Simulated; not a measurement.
# CoSi128: results and run times by method

The system is a supercell of composition CoSi128. A run at the HSE06 level (129 atoms, 1×1×1 shifted k mesh) needed 4.7 min, on one NVIDIA GB200 GPU and 8 threads of an Arm Neoverse V2.

Cell: 129 atoms, edges of 15.366 Å, angles of 60°, 19.89 Å³ per atom. Single point with forces, populations and analysis of states, run with an electronic-structure code. Settings: plane waves to 420 eV with PAW; a 1×1×1 shifted k mesh; spin-polarised; symmetry off. HSE06 took 4.7 min on one NVIDIA GB200 GPU and 8 threads of an Arm Neoverse V2. Result: largest force 0.308 eV/Å.

At one k point in this cell, the results of HSE06 may be off.

Starting cell: 129 atoms, edges of 15.366 Å, angles of 60°, 19.89 Å³ per atom. Its atoms' positions may differ from those above. Relaxation of the atoms, computed with an electronic-structure code. Further output: populations. Settings: plane waves to 420 eV with PAW; a 1×1×1 shifted k mesh; spin-polarised; symmetry off. PBEsol took 9.0 s on one NVIDIA GB200 GPU and 8 threads of an Arm Neoverse V2. Result: no gap, net moment 1.00 μB.

The HSE06 run was launched with `dft run in.yaml --threads 8 --pin off --max-ram 118750MiB --runs-dir r --events-out ev --progress --plain --backend cuda --devices 0, --max-vram 170GiB`.

Each time is the wall time of a single run on a shared host, where other jobs can slow it. Other jobs may have used the GPU too. The times of the program are those of a development build of December 2026. With spin, its times can include a search for a lower state. The 1×1×1 mesh is coarse, and a denser one would cost more. Results belong to these settings; their convergence is not shown here.
